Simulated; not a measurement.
Ge4S4: results and run times by method

Ge4S4 has 8 atoms, and is taken here with a charge of +1 and with spin multiplicity 4, which need not be its ground state. A run at the MP2/def2-SVP level (200 basis functions) took 25 s, on 4 threads of an Arm Neoverse V1, building on an earlier run. Every run below took under five minutes.

Neighbour distances: Ge–Ge 2.79 to 2.94 Å, Ge–S 2.27 to 2.79 Å. Single points, run with an electronic-structure code. Settings: unrestricted; no search from other starts. Hardware for each run: 4 threads of an Arm Neoverse V1.

Method     Basis                      Energy (hartree)  Correlation energy (hartree)  Wall time  Notes
PBE-D4     def2-TZVP (340 functions)  −9898.90185       –                             20 s       started from an earlier run
B97M-V     def2-TZVP (340 functions)  −9898.80037       –                             70 s       started from an earlier run
r²SCAN-D4  def2-TZVP (340 functions)  −9900.64529       –                             53 s       started from an earlier run
HF         STO-3G (108 functions)     −9779.71415       –                             4.7 s
PBE0-D4    def2-TZVP (340 functions)  −9899.20484       –                             48 s       started from an earlier run
B2PLYP     def2-TZVP (340 functions)  −9898.79104       –                             72 s       56 frozen orbitals; started from an earlier run
MP2        def2-SVP (200 functions)   −9891.27535       −1.33320                      25 s       56 frozen orbitals; started from an earlier run

No ratio to PBE-D4/def2-TZVP is drawn for the higher levels, because of different settings or a start from an earlier run.

The MP2/def2-SVP run was launched with:
    dft run in.yaml --threads 4 --pin off --events-out ev --progress --plain --max-ram 6963MiB

Times are wall-clock times, each measured once on a host shared with other jobs, which makes it rough. The program was a development build of December 2026, and later builds may differ in speed. Results belong to these settings; their convergence is not shown here.
